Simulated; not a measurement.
# The cost of calculations on InAlSiNH3

InAlSiNH3 has 7 atoms, and is taken here as neutral and with spin multiplicity 1. A run at the r²SCAN-D4/def2-SVP level (91 basis functions) finished in 7.5 s, on 1 thread of an AMD EPYC (Zen 3). Every run below took under ten seconds.

Neighbour distances include: In–Si 3.05 Å, Si–N 1.62 Å, Al–N 1.78 Å, In–H 2.07 Å. Single points, computed with an electronic-structure code. Each run used 1 thread of an AMD EPYC (Zen 3).
- r²SCAN-D4 (def2-SVP, 91 functions; no search from other starts; core potential): 7.5 s; energy −778.34431 hartree, HOMO–LUMO gap 1.77 eV
- HF (STO-3G, 53 functions): 2.8 s; energy −6262.82963 hartree

No ratio is drawn from the two times, since the runs differ in settings.

The r²SCAN-D4/def2-SVP run was launched with `dft run input.yaml --threads 1 --pin off --max-ram 2610MiB --events-out events.jsonl --progress --plain --runs-dir runs`.

Times are wall-clock times, each measured once on a host shared with other jobs, which makes it rough. The program was a development build of December 2026, and later builds may differ in speed. Unless noted, its times include a search for a lower state from other starts. The results hold for the settings shown, and need not be converged.
